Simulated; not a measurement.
# HfSi6: results and run times by method

HfSi6 has 7 atoms, and is taken here as neutral and with spin multiplicity 3, which need not be its ground state. A run at the PBE0-D4/def2-TZVP level (262 basis functions) finished in 42 s, on 4 threads of an Arm Neoverse V2. Every run below took under a minute.

Neighbour distances: Hf–Si 2.62 to 2.72 Å, Si–Si 2.41 to 2.67 Å. Single points, computed with an electronic-structure code. Settings: def2-TZVP (262 functions); unrestricted; no search from other starts; core potential. Each run used 4 threads of an Arm Neoverse V2.

| Method | Energy (hartree) | Wall time | Notes |
| --- | --- | --- | --- |
| PBE-D4 | −1784.16444 | 11 s | started from an earlier run |
| r²SCAN-D4 | −1784.84470 | 35 s | started from an earlier run |
| PBE0-D4 | −1784.25672 | 42 s |  |

No ratio to PBE-D4 is drawn for r²SCAN-D4 or PBE0-D4, because of different settings or a start from an earlier run.

The PBE0-D4 run was launched with `dft run in.yaml --threads 4 --pin off --events-out ev --progress --plain --max-ram 4787MiB`.

Times are wall-clock times, each measured once on a shared host, where other jobs can slow it. The program was a development build of December 2026, and later builds may differ in speed. Results belong to these settings; their convergence is not shown here.
